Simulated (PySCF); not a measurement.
# C11H8S: results and run times by method

C11H8S (SMILES C#Cc1cc2cc(C)ccc2s1) has 20 atoms, and is taken here as neutral and with spin multiplicity 1. A run at the B3LYP/def2-SVP level (212 basis functions) took 34 s in PySCF, on 1 thread of an Arm Neoverse N1.

Neighbour distances: C–S 1.74 to 1.76 Å, C–C 1.20 to 1.50 Å, C–H 1.05 to 1.09 Å. NMR calculation with field gradients, computed with PySCF 2.14.0 (with in-house routines). Settings: pcSseg-1 (251 functions); density fitting; continuum solvent, dimethylsulfoxide. WP04 took 1.7 min on 1 thread of an Arm Neoverse N1. Result: mean C shielding 58.0 ppm, mean H shielding 26.70 ppm, HOMO–LUMO gap 4.07 eV.

The geometry is the same as above. Single point, run with PySCF 2.14.0 (with in-house routines). Settings: def2-SVP (212 functions); density fitting; continuum solvent, dimethylsulfoxide. B3LYP took 34 s on 1 thread of an Arm Neoverse N1. Result: energy −821.71099 hartree, HOMO–LUMO gap 4.60 eV, dipole 1.87 D.

Each time is the wall time of a single run on a shared host, where other jobs can slow it. Results belong to these settings; their convergence is not shown here.
